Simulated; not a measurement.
The cost of calculations on C5H7NO

C5H7NO (SMILES COC1(C#N)CC1) has 14 atoms, and is taken here as neutral and with spin multiplicity 1. A run at the CCSD(T)/def2-SVP level (133 basis functions) took 43 s, on 2 threads of an Arm Neoverse V1.

Neighbour distances: C–O 1.39 to 1.42 Å, C–N 1.16 Å, C–C 1.46 to 1.52 Å, C–H 1.09 to 1.11 Å. Single points, computed with an electronic-structure code. Each run used 2 threads of an Arm Neoverse V1.

Method   Basis                       Energy (hartree)  Correlation energy (hartree)  Wall time  Notes
MP2      def2-TZVPP (315 functions)  −324.02937        −1.24128                      14 s       7 frozen orbitals
CCSD(T)  def2-SVP (133 functions)    −323.51939        −1.09910                      43 s       7 frozen orbitals

No cost ratio is given, since the runs differ in settings.

Another geometry was used too. Neighbour distances: C–O 1.40 to 1.41 Å, C–N 1.15 Å, C–C 1.43 to 1.52 Å, C–H 1.08 to 1.10 Å. Single point, computed with an electronic-structure code. Settings: def2-SVP (133 functions); no search from other starts. r²SCAN-D4 took 3.3 s on 2 threads of an Arm Neoverse V1. Result: energy −324.22108 hartree, HOMO–LUMO gap 6.38 eV.

The CCSD(T)/def2-SVP run was launched with:
    dft run input.yaml --threads 2 --pin off --max-ram 5220MiB --events-out events.jsonl --progress --plain --runs-dir runs

Each time is the wall time of a single run on a host shared with other jobs, which makes it rough. The program was a development build of December 2026, and later builds may differ in speed. Unless noted, its times include a search for a lower state from other starts. The results hold for the settings shown, and need not be converged.
